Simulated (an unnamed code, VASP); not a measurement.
# GaSi10O24 at 5 levels of theory: results, times and hardware

The system is a supercell of composition GaSi10O24 with a charge of −4 per cell. A run at the HSE06 level (35 atoms, 1×1×1 shifted k mesh) finished in 2.1 min in the unnamed code, on 8 threads of an Intel Xeon at 2.5 GHz (Skylake/Cascade Lake).

Cell: 35 atoms, edges of 7.454, 7.454 and 10.042 Å, angles of 70.3°, 70.3° and 71.4°, 13.75 Å³ per atom. Single points with forces, computed with the unnamed code. Settings: spin-polarised; total moment held. Each run used 8 threads of an Intel Xeon at 2.5 GHz (Skylake/Cascade Lake).
- LDA (plane waves to 420 eV with PAW (an earlier set); 1×1×1 shifted mesh): 9.2 s; gap 0.36 eV, largest force 0.548 eV/Å, net moment 1.00 μB
- PBE (plane waves to 420 eV with PAW (an earlier set); 2×2×2 shifted mesh): 25 s; gap 0.61 eV, largest force 0.039 eV/Å, net moment 1.00 μB
- r²SCAN (plane waves to 500 eV with PAW (an earlier set); 1×1×1 shifted mesh): 19 s; gap 1.25 eV, largest force 0.765 eV/Å, net moment 1.00 μB
- HSE06 (plane waves to 420 eV with PAW (an earlier set); 1×1×1 shifted mesh): 2.1 min; gap 2.57 eV, largest force 1.199 eV/Å, net moment 1.00 μB

No ratio to PBE is drawn for r²SCAN or HSE06, since the runs differ in settings. From LDA to HSE06 the gap goes from 0.36 to 2.57 eV.

Cell: 35 atoms, edges of 7.454, 7.454 and 10.042 Å, angles of 70.3°, 70.3° and 71.4°, 13.75 Å³ per atom. Its atoms' positions may differ from those above. Single points with forces, stress and populations, run with VASP 6.6.1. Settings: a 1×1×1 k mesh; spin-polarised; total moment held.
- PBE (plane waves to 520 eV with PAW (Ga_d, O, Si)): largest force 0.178 eV/Å, net moment 1.00 μB
- r²SCANh (plane waves to 580 eV with PAW (Ga_d, O, Si); PRECFOCK = Fast): largest force 0.827 eV/Å, net moment 1.00 μB

The HSE06 run was launched with `dft run input.yaml --threads 8 --pin off --max-ram 19783MiB --backend cpu --events-out ev --progress --plain --runs-dir out`.

Each time is the wall time of a single run on a shared host, where other jobs can slow it. The unnamed code was a development build of December 2026, and later builds may differ in speed. With spin, its times can include a search for a lower state. Gaps lie between the cell's highest filled and lowest empty level on the k mesh. The 1×1×1 mesh is coarse, and a denser one would cost more. The results hold for the settings shown, and need not be converged.
